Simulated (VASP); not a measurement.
# LiY3: results and run times by method

The system is a crystal of composition LiY3. A relaxation of cell and atoms at the r²SCAN-D4 level (4 atoms, 5×5×5 k mesh) took 8.2 min in VASP, with 1 MPI rank on an Intel Xeon. Every run below took under ten minutes.

Starting cell: 4 atoms, space group Pm-3m, edges of 4.920 Å, angles of 90°, 29.77 Å³ per atom. Relaxations of cell and atoms, run with VASP 6.6.1. Settings: a 5×5×5 k mesh; no spin polarisation. Each one ran with 1 MPI rank on an Intel Xeon.

| Method | Basis | Relaxed volume (Å³/atom) | Gap (eV) | Wall time |
| --- | --- | --- | --- | --- |
| LDA | PAW (Li_sv, Y_sv), 750 eV | 27.03 | none | 1.9 min |
| PBEsol | PAW (Li_sv, Y_sv), 750 eV | 28.42 | none | 2.2 min |
| r²SCAN-D4 | PAW (Li_sv, Y_sv), 830 eV | 30.21 | none | 8.2 min |

No ratio to LDA is drawn for r²SCAN-D4, since the runs differ in settings. The time of r²SCAN-D4 includes a first relaxation with PBE, which took 64 s.

Each step of the r²SCAN-D4 run was launched with `mpirun -np 1 vasp_std > vasp.out`.

Each time is the wall time of a single run on a host shared with other jobs, which makes it rough. The results hold for the settings shown, and need not be converged.
